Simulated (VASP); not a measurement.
# Timings for RuTe: PBE and r²SCAN

The system is a crystal of composition RuTe. A run at the r²SCAN level (2 atoms, 12×12×12 k mesh) needed 2.4 min in VASP, with 1 MPI rank on an AMD EPYC (Zen 5). Every run below took under five minutes.

Cell: 2 atoms, space group Fm-3m, edges of 3.846 Å, angles of 60°, 20.11 Å³ per atom. Single points, run with VASP 6.6.1. Settings: no spin polarisation. Each run used 1 MPI rank on an AMD EPYC (Zen 5).

| Method | Basis | k mesh | Gap (eV) | Pressure (GPa) | Wall time |
| --- | --- | --- | --- | --- | --- |
| PBE | PAW (Ru_pv, Te), 500 eV | 6×6×6 | none | 0.3 | 10 s |
| r²SCAN | PAW (Ru_pv, Te), 550 eV | 12×12×12 | none | −1.2 | 2.4 min |

No cost ratio is given, since the runs differ in settings. The time of r²SCAN includes a first step with PBE, which took 33 s.

Each step of the r²SCAN run was launched with `mpirun -np 1 vasp_std > vasp.out`.

Times are wall-clock times, each measured once on a shared host, where other jobs can slow it. The results hold for the settings shown, and need not be converged.
